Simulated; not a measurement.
How long does CCSD(T) take for BGeF?

BGeF (SMILES [B]#[Ge][F]) has 3 atoms, and is taken here as neutral and with spin multiplicity 3, which need not be its ground state. A run at the CCSD(T)/def2-TZVPP level (110 basis functions) took 71 s, on 1 thread of an AMD EPYC (Zen 3). Every run below took under five minutes.

Neighbour distances: Ge–F 1.78 Å, B–Ge 2.13 Å. Single point, run with an electronic-structure code. Settings: def2-TZVPP (110 functions); unrestricted. CCSD(T) (11 frozen orbitals) took 71 s on 1 thread of an AMD EPYC (Zen 3). Result: energy −2199.99778 hartree, correlation energy −0.56008 hartree.

Another geometry was used too. Neighbour distances: Ge–F 1.76 Å, B–Ge 1.99 Å. Single point, computed with an electronic-structure code. Settings: def2-SVP (60 functions); unrestricted; no search from other starts. r²SCAN-D4 took 4.5 s on 1 thread of an AMD EPYC (Zen 3). Result: energy −2201.13435 hartree.

The CCSD(T)/def2-TZVPP run was launched with:
    dft run input.yaml --threads 1 --pin off --max-ram 2610MiB --events-out events.jsonl --progress --plain --runs-dir runs

Each time is the wall time of a single run on a shared host, where other jobs can slow it. The program was a development build of December 2026, and later builds may differ in speed. Unless noted, its times include a search for a lower state from other starts. Results belong to these settings; their convergence is not shown here.
